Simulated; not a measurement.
# BPH3F3: results and run times by method

BPH3F3 (SMILES F[BH2-][PH+](F)F) has 8 atoms, and is taken here as neutral and with spin multiplicity 1. A run at the MP2/def2-TZVPP level (208 basis functions) took 19 s, on 2 threads of an AMD EPYC (Zen 3).

Neighbour distances include: P–F 1.58 to 1.59 Å, B–P 2.01 Å, B–F 1.39 Å, P–H 1.41 Å. Single points, run with an electronic-structure code. Hardware for each run: 2 threads of an AMD EPYC (Zen 3).

| Method | Basis | Energy (hartree) | Correlation energy (hartree) | HOMO–LUMO gap (eV) | Dipole (D) | Wall time | Notes |
| --- | --- | --- | --- | --- | --- | --- | --- |
| PBE0 | def2-TZVPD (227 functions) | −667.33159 | – | 7.24 | 3.00 | 25 s | also forces |
| MP2 | def2-TZVPP (208 functions) | −666.74989 | −1.02251 | – | – | 19 s | 9 frozen orbitals |
| CCSD(T) | def2-SVP (89 functions) | −665.99796 | −0.82144 | – | – | 26 s | 9 frozen orbitals |

No ratio to PBE0/def2-TZVPD is drawn for MP2/def2-TZVPP or CCSD(T)/def2-SVP, since the runs differ in settings.

Another geometry was used too. Neighbour distances include: P–F 1.59 to 1.60 Å, B–P 2.08 Å, B–F 1.36 Å, P–H 1.41 Å. Single point, computed with an electronic-structure code. Settings: def2-SVP (89 functions); no search from other starts. r²SCAN-D4 took 2.8 s on 2 threads of an AMD EPYC (Zen 3). Result: energy −667.06131 hartree.

The MP2/def2-TZVPP run was launched with `dft run input.yaml --threads 2 --pin off --max-ram 4350MiB --events-out events.jsonl --progress --plain --runs-dir runs`.

Each time is the wall time of a single run on a host shared with other jobs, which makes it rough. The times of the program are those of a development build of December 2026. Unless noted, its times include a search for a lower state from other starts. The results hold for the settings shown, and need not be converged.
